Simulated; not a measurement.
# CH3BCl2: results and run times by method

CH3BCl2 has 7 atoms, and is taken here as neutral and with spin multiplicity 1. A run at the r²SCAN-D4/def2-SVP level (79 basis functions) finished in 3.3 s, on 1 thread of an Intel Xeon at 2.5 GHz (Skylake/Cascade Lake). Every run below took under ten seconds.

Neighbour distances include: C–Cl 1.75 to 1.81 Å, B–Cl 1.96 Å, B–C 1.57 Å, C–H 1.09 Å. Single points, computed with an electronic-structure code. Each one ran with 1 thread of an Intel Xeon at 2.5 GHz (Skylake/Cascade Lake).

| Method | Basis | Energy (hartree) | Wall time | Notes |
| --- | --- | --- | --- | --- |
| r²SCAN-D4 | def2-SVP (79 functions) | −984.68377 | 3.3 s | no search from other starts |
| HF | STO-3G (31 functions) | −972.64079 | 0.46 s |  |

No ratio is drawn from the two times, since the runs differ in settings.

The r²SCAN-D4/def2-SVP run was launched with `dft run input.yaml --threads 1 --pin off --max-ram 2610MiB --events-out events.jsonl --progress --plain --runs-dir runs`.

Times are wall-clock times, each measured once on a shared host, where other jobs can slow it. The program was a development build of December 2026, and later builds may differ in speed. Unless noted, its times include a search for a lower state from other starts. The results hold for the settings shown, and need not be converged.
